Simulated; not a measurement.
# C2HBeN at 2 levels of theory: results, times and hardware

C2HBeN has 5 atoms, and is taken here as neutral and with spin multiplicity 1. A run at the r²SCAN-D4/def2-SVP level (56 basis functions) finished in 4.5 s, on 1 thread of an Intel Xeon at 2.5 GHz (Skylake/Cascade Lake).

Neighbour distances: C–N 1.16 Å, C–C 1.39 Å, Be–C 1.55 Å, C–H 1.08 Å. Single points, computed with an electronic-structure code. Hardware for each run: 1 thread of an Intel Xeon at 2.5 GHz (Skylake/Cascade Lake).

| Method | Basis | Energy (hartree) | Wall time | Notes |
| --- | --- | --- | --- | --- |
| r²SCAN-D4 | def2-SVP (56 functions) | −145.94771 | 4.5 s | no search from other starts |
| HF | STO-3G (21 functions) | −143.35706 | 0.75 s |  |

No cost ratio is given, since the runs differ in settings.

The r²SCAN-D4/def2-SVP run was launched with `dft run input.yaml --threads 1 --pin off --max-ram 2610MiB --events-out events.jsonl --progress --plain --runs-dir runs`.

Times are wall-clock times, each measured once on a shared host, where other jobs can slow it. The times of the program are those of a development build of December 2026. Unless noted, its times include a search for a lower state from other starts. Results belong to these settings; their convergence is not shown here.
